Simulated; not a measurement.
What r²SCAN and CCSD(T) cost for Si2N2H7

Si2N2H7 (SMILES N[Si](=[NH2+])[SiH3]) has 11 atoms, and is taken here with a charge of +1 and with spin multiplicity 1. A run at the CCSD(T)/def2-SVP level (99 basis functions) finished in 6.9 s, on 2 threads of an Intel Xeon Platinum 8259CL (Cascade Lake). Every run below took under ten seconds.

Neighbour distances: Si–Si 2.35 Å, Si–N 1.67 Å, Si–H 1.49 Å, N–H 1.02 Å. Single points, computed with an electronic-structure code. Each one ran with 2 threads of an Intel Xeon Platinum 8259CL (Cascade Lake).

Method   Basis                       Energy (hartree)  Correlation energy (hartree)  Wall time  Notes
MP2      def2-TZVPP (244 functions)  −691.39506        −0.64830                      8.1 s      12 frozen orbitals
CCSD(T)  def2-SVP (99 functions)     −690.98797        −0.58940                      6.9 s      12 frozen orbitals

No ratio is drawn from the two times, since the runs differ in settings.

Another geometry was used too. Neighbour distances: Si–Si 2.34 Å, Si–N 1.69 Å, Si–H 1.46 Å, N–H 1.01 Å. Single point, computed with an electronic-structure code. Settings: def2-SVP (99 functions); no search from other starts. r²SCAN-D4 took 1.4 s on 2 threads of an Intel Xeon Platinum 8259CL (Cascade Lake). Result: energy −692.11444 hartree, HOMO–LUMO gap 4.75 eV.

The CCSD(T)/def2-SVP run was launched with:
    dft run input.yaml --threads 2 --pin off --max-ram 4350MiB --events-out events.jsonl --progress --plain --runs-dir runs

Each time is the wall time of a single run on a host shared with other jobs, which makes it rough. The times of the program are those of a development build of December 2026. Unless noted, its times include a search for a lower state from other starts. Results belong to these settings; their convergence is not shown here.
